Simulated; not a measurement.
Timings for BNHO: r²SCAN, CCSD(T) and more

BNHO (SMILES N#[B-]O) has 4 atoms, and is taken here with a charge of −1 and with spin multiplicity 1. A run at the CCSD(T)/def2-TZVPPD level (131 basis functions) needed 17 s, on 1 thread of an Intel Xeon at 2.5 GHz (Skylake/Cascade Lake).

Neighbour distances: B–O 1.40 Å, B–N 1.27 Å, O–H 0.96 Å. Single points, computed with an electronic-structure code. Each run used 1 thread of an Intel Xeon at 2.5 GHz (Skylake/Cascade Lake).

Method   Basis                        Energy (hartree)  Correlation energy (hartree)  HOMO–LUMO gap (eV)  Wall time  Notes
PBE0     def2-TZVPD (123 functions)   −155.33719        –                             3.48                3.9 s      also forces
CCSD(T)  def2-TZVPPD (131 functions)  −155.22533        −0.58299                      –                   17 s       3 frozen orbitals

No ratio is drawn from the two times, since the runs differ in settings.

Another geometry was used too. Neighbour distances: B–O 1.46 Å, B–N 1.25 Å, O–H 0.96 Å. Single point, run with an electronic-structure code. Settings: def2-SVPD (71 functions); no search from other starts. r²SCAN-D4 took 1.4 s on 1 thread of an Intel Xeon at 2.5 GHz (Skylake/Cascade Lake). Result: energy −155.25970 hartree.

The CCSD(T)/def2-TZVPPD run was launched with:
    dft run input.yaml --threads 1 --pin off --max-ram 2610MiB --events-out events.jsonl --progress --plain --runs-dir runs

Each time is the wall time of a single run on a shared host, where other jobs can slow it. The program was a development build of December 2026, and later builds may differ in speed. Unless noted, its times include a search for a lower state from other starts. Results belong to these settings; their convergence is not shown here.
